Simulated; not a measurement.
# MgSi128: results and run times by method

The system is a supercell of composition MgSi128 with a charge of −1 per cell. A run at the HSE06 level (129 atoms, 1×1×1 shifted k mesh) took 2.6 min, on one NVIDIA GB200 GPU and 8 threads of an Arm Neoverse V2. Every run below took under five minutes.

Cell: 129 atoms, edges of 15.366 Å, angles of 60°, 19.89 Å³ per atom. Single point with forces, populations and analysis of states, computed with an electronic-structure code. Settings: plane waves to 420 eV with PAW; a 1×1×1 shifted k mesh; spin-polarised; symmetry off. HSE06 took 2.6 min on one NVIDIA GB200 GPU and 8 threads of an Arm Neoverse V2. Result: largest force 0.114 eV/Å.

At one k point in this cell, the results of HSE06 may be off.

Starting cell: 129 atoms, edges of 15.366 Å, angles of 60°, 19.89 Å³ per atom. Its atoms' positions may differ from those above. Relaxation of the atoms, computed with an electronic-structure code. Further output: populations. Settings: plane waves to 420 eV with PAW; a 1×1×1 shifted k mesh; spin-polarised; symmetry off. PBEsol took 7.9 s on one NVIDIA GB200 GPU and 8 threads of an Arm Neoverse V2. Result: no gap, net moment 0.27 μB.

The HSE06 run was launched with `dft run in.yaml --threads 8 --pin off --max-ram 118750MiB --runs-dir r --events-out ev --progress --plain --backend cuda --devices 0, --max-vram 170GiB`.

Times are wall-clock times, each measured once on a shared host, where other jobs can slow it. Other jobs may have used the GPU too. The program was a development build of December 2026, and later builds may differ in speed. With spin, its times can include a search for a lower state. The 1×1×1 mesh is coarse, and a denser one would cost more. Results belong to these settings; their convergence is not shown here.
